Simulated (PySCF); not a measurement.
# C5H8F3PSi: results and run times by method

C5H8F3PSi (SMILES CC([SiH3])=C=PCC(F)(F)F) has 18 atoms, and is taken here as neutral and with spin multiplicity 1. An NMR calculation at the PBE0/pcSseg-1 level (224 basis functions) took 86 s in PySCF, on 1 thread of an Arm Neoverse N1. Every run below took under five minutes.

Neighbour distances include: C–P 1.65 to 1.89 Å, Si–C 1.89 Å, C–F 1.34 Å, C–C 1.31 to 1.51 Å. NMR calculations, computed with PySCF 2.14.0 (with in-house routines). Settings: pcSseg-1 (224 functions); density fitting. Each run used 1 thread of an Arm Neoverse N1.
- CAM-B3LYP: 1.9 min; mean C shielding 66.3 ppm, mean H shielding 28.49 ppm, HOMO–LUMO gap 7.90 eV
- PBE0 (continuum solvent, dichloromethane): 86 s; mean C shielding 70.8 ppm, mean H shielding 28.22 ppm, HOMO–LUMO gap 5.60 eV

No ratio is drawn from the two times, since the runs differ in settings.

Each time is the wall time of a single run on a shared host, where other jobs can slow it. The results hold for the settings shown, and need not be converged.
